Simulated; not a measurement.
# How long does CCSD(T) take for CH5FO3Si?

CH5FO3Si (SMILES OC(O)(F)O[SiH3]) has 11 atoms, and is taken here as neutral and with spin multiplicity 1. A run at the CCSD(T)/def2-TZVPP level (267 basis functions) needed 76 s, on 4 threads of an Intel Xeon 6975P-C (Granite Rapids). Every run below took under five minutes.

Neighbour distances include: Si–O 1.67 Å, C–F 1.36 Å, C–O 1.35 to 1.38 Å, Si–H 1.48 Å. Single points, run with an electronic-structure code. Each run used 4 threads of an Intel Xeon 6975P-C (Granite Rapids).

| Method | Basis | Energy (hartree) | Correlation energy (hartree) | HOMO–LUMO gap (eV) | Dipole (D) | Wall time | Notes |
| --- | --- | --- | --- | --- | --- | --- | --- |
| PBE-D4 | def2-TZVPP (267 functions) | −655.81793 | – | 6.58 | 1.82 | 1.6 s | also forces |
| r²SCAN-D4 | def2-TZVPP (267 functions) | −656.15009 | – | 7.51 | 1.87 | 2.4 s | also forces |
| B3LYP-D4 | def2-TZVPP (267 functions) | −656.37867 | – | 8.75 | 1.90 | 3.1 s | also forces |
| PBE0-D4 | def2-TZVPP (267 functions) | −655.84923 | – | 9.26 | – | 2.0 s |  |
| ωB97X-V | def2-TZVPP (267 functions) | −656.18183 | – | 13.74 | – | 4.1 s |  |
| B2PLYP | def2-TZVPP (267 functions) | −655.99387 | – | – | – | 3.5 s | 10 frozen orbitals |
| MP2 | def2-QZVPP (505 functions) | −655.34551 | −1.34582 | – | – | 15 s | 10 frozen orbitals |
| CCSD(T) | def2-TZVPP (267 functions) | −655.28828 | −1.31425 | – | – | 76 s | 10 frozen orbitals |

On like hardware and at like settings, r²SCAN-D4/def2-TZVPP took about 1.5 times as long as PBE-D4/def2-TZVPP, and B3LYP-D4/def2-TZVPP about 1.9 times. No ratio to PBE-D4/def2-TZVPP is drawn for the other higher levels, since the runs differ in settings.

The CCSD(T)/def2-TZVPP run was launched with `dft run in.yaml --threads 4 --pin off --events-out ev --progress --plain --max-ram 10444MiB`.

Times are wall-clock times, each measured once on a host shared with other jobs, which makes it rough. The program was a development build of December 2026, and later builds may differ in speed. Unless noted, its times include a search for a lower state from other starts. The results hold for the settings shown, and need not be converged.
